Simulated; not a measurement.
# What PBE0 and CCSD(T) cost for InGeSiF2

InGeSiF2 has 5 atoms, and is taken here as neutral and with spin multiplicity 2. A run at the CCSD(T)/def2-SVP level (104 basis functions) took 46 s, on 2 threads of an Intel Xeon 6975P-C (Granite Rapids). Every run below took under a minute.

Neighbour distances include: In–Si 2.89 Å, In–F 2.38 Å, Ge–Si 2.41 Å, Ge–F 1.91 Å. Single points, run with an electronic-structure code. Settings: unrestricted; core potential. Hardware for each run: 2 threads of an Intel Xeon 6975P-C (Granite Rapids).

| Method | Basis | Energy (hartree) | Correlation energy (hartree) | Dipole (D) | Wall time | Notes |
| --- | --- | --- | --- | --- | --- | --- |
| PBE0 | def2-TZVPD (233 functions) | −2755.92791 | – | 2.11 | 24 s | also forces |
| MP2 | def2-TZVPP (202 functions) | −2753.65270 | −1.08937 | – | 39 s | 20 frozen orbitals |
| CCSD(T) | def2-SVP (104 functions) | −2752.69546 | −0.76269 | – | 46 s | 20 frozen orbitals |

No ratio to PBE0/def2-TZVPD is drawn for MP2/def2-TZVPP or CCSD(T)/def2-SVP, since the runs differ in settings.

The CCSD(T)/def2-SVP run was launched with `dft run input.yaml --threads 2 --pin off --max-ram 4350MiB --events-out events.jsonl --progress --plain --runs-dir runs`.

Each time is the wall time of a single run on a host shared with other jobs, which makes it rough. The program was a development build of December 2026, and later builds may differ in speed. Unless noted, its times include a search for a lower state from other starts. Results belong to these settings; their convergence is not shown here.
